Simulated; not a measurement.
# How long does r²SCAN take for K3Pt?

The system is a crystal of composition K3Pt. A relaxation of cell and atoms at the r²SCAN level (8 atoms, 6×6×4 k mesh) needed 3.6 min, on 2 threads of an Arm Neoverse V2, building on an earlier run.

Starting cell: 8 atoms, space group P6_3/mmc, edges of 7.642, 7.642 and 6.142 Å, angles of 90°, 90° and 120°, 38.83 Å³ per atom. Relaxation of cell and atoms, run with an electronic-structure code. Further output: DOS, Bader charges, populations and fields on a grid. Settings: plane waves to 500 eV with PAW; a 6×6×4 k mesh; no spin polarisation; started from an earlier run. r²SCAN took 3.6 min on 2 threads of an Arm Neoverse V2. Result: relaxed volume 35.76 Å³/atom, no gap.

Starting cell: 8 atoms, space group P6_3/mmc, edges of 7.859, 7.859 and 5.513 Å, angles of 90°, 90° and 120°, 36.86 Å³ per atom. Relaxation of cell and atoms, computed with an electronic-structure code. Settings: plane waves to 420 eV with PAW; a 6×6×8 k mesh; no spin polarisation. PBE took 3.7 min on 1 thread of an Intel Xeon Platinum 8375C (Ice Lake). Result: relaxed volume 37.69 Å³/atom, no gap.

The r²SCAN run was launched with `dft run input.yaml --threads 2 --pin off --max-ram 2560MiB --backend cpu --events-out ev --progress --plain --runs-dir out`.

Times are wall-clock times, each measured once on a host shared with other jobs, which makes it rough. The times of the program are those of a development build of December 2026. Results belong to these settings; their convergence is not shown here.
